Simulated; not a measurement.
# ThRhSi: results and run times by method

The system is a crystal of composition ThRhSi. A run at the PBE0-D4 level (6 atoms, 6×6×6 k mesh) needed 2.5 min, on 8 threads of an Arm Neoverse V2. Every run below took under five minutes.

Cell: 6 atoms, space group I4_1md, edges of 7.782 Å, angles of 148.9°, 148.9° and 44.6°, 20.93 Å³ per atom. Single points with forces, stress and populations, run with an electronic-structure code. Settings: plane waves to 420 eV with PAW; a 6×6×6 k mesh; no spin polarisation. Each run used 8 threads of an Arm Neoverse V2.

| Method | Gap (eV) | Pressure (GPa) | Largest force (eV/Å) | Wall time | Notes |
| --- | --- | --- | --- | --- | --- |
| PBE | none | 0.1 | 0.057 | 2.9 s | also fields on a grid |
| PBE0-D4 | none | −6.1 | 0.163 | 2.5 min | also DOS and fields on a grid |
| revPBE0 | none | −0.8 | 0.155 | 1.7 min | also DOS |

No ratio to PBE is drawn for PBE0-D4 or revPBE0, since the runs differ in settings.

The PBE0-D4 run was launched with `dft run input.yaml --threads 8 --pin off --max-ram 12288MiB --backend cpu --events-out ev --progress --plain --runs-dir out`.

Times are wall-clock times, each measured once on a host shared with other jobs, which makes it rough. The times of the program are those of a development build of December 2026. Results belong to these settings; their convergence is not shown here.
